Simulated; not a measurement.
# Timings for C5H7ClOS: HF and r²SCAN

C5H7ClOS (SMILES CC1C=C(Cl)S(=O)C1) has 15 atoms, and is taken here as neutral and with spin multiplicity 1. A run at the r²SCAN-D4/def2-SVP level (155 basis functions) finished in 2.8 s, on 4 threads of an Arm Neoverse V1.

Neighbour distances include: S–O 1.46 Å, C–Cl 1.71 Å, C–S 1.84 to 1.85 Å, C–C 1.32 to 1.53 Å. Single points, run with an electronic-structure code. Each one ran with 4 threads of an Arm Neoverse V1.

| Method | Basis | Energy (hartree) | Wall time | Notes |
| --- | --- | --- | --- | --- |
| r²SCAN-D4 | def2-SVP (155 functions) | −1127.61043 | 2.8 s | no search from other starts |
| HF | STO-3G (55 functions) | −1112.51304 | 0.26 s |  |

No cost ratio is given, since the runs differ in settings.

The r²SCAN-D4/def2-SVP run was launched with `dft run input.yaml --threads 4 --pin off --max-ram 7830MiB --events-out events.jsonl --progress --plain --runs-dir runs`.

Times are wall-clock times, each measured once on a host shared with other jobs, which makes it rough. The times of the program are those of a development build of December 2026. Unless noted, its times include a search for a lower state from other starts. The results hold for the settings shown, and need not be converged.
